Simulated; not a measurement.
# SiPNH7F: results and run times by method

SiPNH7F has 11 atoms, and is taken here as neutral and with spin multiplicity 1. A geometry optimisation at the PBE0-D4/def2-SVP level (99 basis functions) needed 40 s, on 2 threads of an Intel Xeon 6975P-C (Granite Rapids).

Neighbour distances at the start include: Si–F 1.61 Å, Si–N 1.71 Å, P–H 1.42 to 1.43 Å, Si–H 1.49 Å. No bond of normal length joins SiNH4F and PH3, which come within 2.13 Å. Geometry optimisation, run with an electronic-structure code. Settings: def2-SVP (99 functions). PBE0-D4 took 40 s on 2 threads of an Intel Xeon 6975P-C (Granite Rapids). Result: energy −788.98167 hartree, dipole 2.25 D.

Neighbour distances at the start include: Si–F 1.62 Å, Si–N 1.72 Å, P–H 1.43 to 1.44 Å, Si–H 1.49 to 1.50 Å. No bond of normal length joins SiNH4F and PH3, which come within 2.13 Å. Geometry optimisation, run with an electronic-structure code. Settings: def2-SVP (99 functions). BLYP-D4 took 83 s on 2 threads of an Arm Neoverse N1. Result: energy −789.35437 hartree, dipole 1.93 D.

The PBE0-D4 run was launched with `dft run input.yaml --threads 2 --pin off --max-ram 3072MiB --backend cpu --events-out ev --progress --plain --runs-dir out`.

Times are wall-clock times, each measured once on a host shared with other jobs, which makes it rough. The program was a development build of December 2026, and later builds may differ in speed. Unless noted, its times include a search for a lower state from other starts. The results hold for the settings shown, and need not be converged.
